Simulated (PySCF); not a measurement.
# The cost of calculations on CH6GeO3Si

CH6GeO3Si (SMILES O=[C](O)[GeH2][O][SiH3]) has 12 atoms, and is taken here as neutral and with spin multiplicity 1. An NMR calculation at the PBE0/pcSseg-1 level (163 basis functions) took 23 s in PySCF, on 1 thread of an Arm Neoverse V2.

Neighbour distances include: Ge–O 1.76 Å, Ge–C 1.99 Å, Si–O 1.67 Å, C–O 1.20 to 1.34 Å. NMR calculations, computed with PySCF 2.14.0 (with in-house routines). Settings: density fitting. Each one ran with 1 thread of an Arm Neoverse V2.
- PBE0 (pcSseg-1, 163 functions; also field gradients and fields on a grid): 23 s; mean C shielding 1.2 ppm, mean H shielding 25.86 ppm, HOMO–LUMO gap 7.26 eV
- ωB97X-D (pcSseg-2, 334 functions): 73 s; mean C shielding −7.9 ppm, mean H shielding 25.94 ppm, HOMO–LUMO gap 10.91 eV

No ratio is drawn from the two times, since the runs differ in settings.

Each time is the wall time of a single run on a shared host, where other jobs can slow it. Results belong to these settings; their convergence is not shown here.
